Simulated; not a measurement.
# The cost of calculations on Cr2O

Cr2O has 3 atoms, and is taken here as neutral and with spin multiplicity 1. A run at the RPA@PBE/def2-TZVP level (121 basis functions) needed 3.4 s, on 4 threads of an Arm Neoverse V2, building on an earlier run. Every run below took under a minute.

Neighbour distances: Cr–Cr 1.67 Å, Cr–O 1.80 to 1.93 Å. Single points, computed with an electronic-structure code. Settings: def2-TZVP (121 functions); no search from other starts; started from an earlier run. Hardware for each run: 4 threads of an Arm Neoverse V2.

| Method | Energy (hartree) | Correlation energy (hartree) | HOMO–LUMO gap (eV) | Dipole (D) | Wall time | Notes |
| --- | --- | --- | --- | --- | --- | --- |
| PBE-D4 | −2163.62621 | – | 0.53 | 3.70 | 1.1 s | also forces |
| B97M-V | −2163.53958 | – | 0.70 | – | 4.0 s |  |
| r²SCAN-D4 | −2164.00582 | – | 0.66 | – | 2.6 s |  |
| CAM-B3LYP-D4 | −2164.07299 | – | 5.24 | – | 3.6 s |  |
| LC-ωPBE | −2163.55704 | – | 7.33 | – | 3.2 s |  |
| ωB97X-V | −2163.67866 | – | 7.11 | – | 12 s |  |
| PBE-QIDH | −2163.20902 | – | – | – | 6.5 s | 11 frozen orbitals |
| MP2 | −2162.23933 | −1.22300 | – | – | 7.0 s | 11 frozen orbitals |
| RPA@PBE | −2162.83998 | −2.14003 | – | – | 3.4 s | 11 frozen orbitals |

No ratio to PBE-D4 is drawn for the higher levels, since the runs differ in settings.

The RPA@PBE run was launched with `dft run in.yaml --threads 4 --pin off --events-out ev --progress --plain --max-ram 3916MiB`.

Times are wall-clock times, each measured once on a host shared with other jobs, which makes it rough. The times of the program are those of a development build of December 2026. The results hold for the settings shown, and need not be converged.
